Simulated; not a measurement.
# C3H8Cl3NZr: results and run times by method

C3H8Cl3NZr has 16 atoms, and is taken here with a charge of +1 and with spin multiplicity 2. A run at the MP2/def2-QZVPP level (759 basis functions) took 20 s, on one NVIDIA H100 GPU and 5 threads of an AMD EPYC 7R13 (Zen 3). Every run below took under a minute.

Neighbour distances include: Zr–Cl 2.34 to 2.35 Å, Zr–N 1.98 Å, Zr–C 2.85 Å, C–N 1.45 Å. Single points, computed with an electronic-structure code. Settings: unrestricted; core potential. Each one ran with one NVIDIA H100 GPU and 5 threads of an AMD EPYC 7R13 (Zen 3).

| Method | Basis | Energy (hartree) | Correlation energy (hartree) | Wall time | Notes |
| --- | --- | --- | --- | --- | --- |
| PBE-D4 | def2-TZVPP (418 functions) | −1600.85152 | – | 9.5 s |  |
| r²SCAN-D4 | def2-TZVPP (418 functions) | −1601.45710 | – | 16 s |  |
| B3LYP-D4 | def2-TZVPP (418 functions) | −1601.70543 | – | 11 s |  |
| PBE0-D4 | def2-TZVPP (418 functions) | −1600.95015 | – | 9.5 s |  |
| ωB97M-V | def2-TZVPP (418 functions) | −1601.36560 | – | 16 s |  |
| B2PLYP | def2-TZVPP (418 functions) | −1600.97945 | – | 12 s | 19 frozen orbitals |
| MP2 | def2-TZVPP (418 functions) | −1599.44824 | −1.60177 | 11 s | 19 frozen orbitals |
| MP2 | def2-QZVPP (759 functions) | −1599.65208 | −1.75453 | 20 s | 19 frozen orbitals |

No ratio to PBE-D4/def2-TZVPP is drawn for the higher levels, because of different settings or searches for a lower state.

The MP2/def2-QZVPP run was launched with `dft run in.yaml --threads 5 --pin off --events-out ev --progress --plain --max-ram 66560MiB --backend cuda --devices 0, --max-vram 37GiB`.

Times are wall-clock times, each measured once on a host shared with other jobs, which makes it rough. Other jobs may have used the GPU too. The times of the program are those of a development build of December 2026. Unless noted, its times include a search for a lower state from other starts. The results hold for the settings shown, and need not be converged.
